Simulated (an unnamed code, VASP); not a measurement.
# The cost of calculations on ZnSnN2

The system is a crystal of composition ZnSnN2. A run at the HSE06 level (8 atoms, 4×4×2 k mesh) took 2.4 min in the unnamed code, on one NVIDIA H100 GPU and 2 threads of an AMD EPYC 7R13 (Zen 3).

Cell: 8 atoms, space group P-4m2, edges of 3.481, 3.481 and 9.033 Å, angles of 90°, 13.68 Å³ per atom. Single points with forces and stress, computed with the unnamed code. Settings: no spin polarisation.

| Method | Basis | k mesh | Gap (eV) | Pressure (GPa) | Largest force (eV/Å) | Wall time | Hardware | Notes |
| --- | --- | --- | --- | --- | --- | --- | --- | --- |
| PBE | PAW, 420 eV | 8×8×4 | none | 4.7 | 0.270 | 18 s | 2 threads, AMD EPYC 7R13 (Zen 3) | also bands on a path |
| r²SCAN | PAW, 500 eV | 6×6×2 | none | 0.0 | 0.023 | 15 s | 2 threads, Arm Neoverse V1 |  |
| HSE06 | PAW, 420 eV | 4×4×2 | 0.11 | −0.6 | 0.476 | 2.4 min | 1 × NVIDIA H100 + 2 threads, AMD EPYC 7R13 (Zen 3) | also bands on a path |

No ratio to PBE is drawn for r²SCAN or HSE06, since the runs differ in hardware and settings.

Starting cell: 4 atoms, space group P-4m2, edges of 3.414, 3.414 and 4.764 Å, angles of 90°, 13.88 Å³ per atom. Relaxations of cell and atoms, computed with VASP 6.6.1. Settings: plane waves to 600 eV with PAW (N, Sn_d, Zn); a 6×6×6 k mesh; no spin polarisation. Each run used 1 MPI rank on a virtual AMD Turin.

| Method | Relaxed volume (Å³/atom) | Gap (eV) |
| --- | --- | --- |
| LDA | 13.02 | 0.07 |
| r²SCAN | 13.49 | 0.33 |

The cell relaxes to 13.49 Å³ per atom with r²SCAN, against 13.02 with LDA.

Starting cell: 4 atoms, space group P-4m2, edges of 3.382, 3.382 and 4.700 Å, angles of 90°, 13.44 Å³ per atom. Relaxation of cell and atoms, computed with the unnamed code. Further output: fields on a grid. Settings: plane waves to 420 eV with PAW; a 4×4×4 k mesh; no spin polarisation. HSE06 took 99 s on 2 threads of an Arm Neoverse V1. Result: relaxed volume 13.42 Å³/atom, gap 1.16 eV.

The HSE06 (relaxation) run was launched with `dft run input.yaml --threads 2 --pin off --max-ram 2211MiB --backend cpu --events-out ev --progress --plain --runs-dir out`.

Each time is the wall time of a single run on a shared host, where other jobs can slow it. Other jobs may have used the GPU too. The unnamed code was a development build of December 2026, and later builds may differ in speed. Gaps are read on the k mesh, which can miss the band edges. Results belong to these settings; their convergence is not shown here.
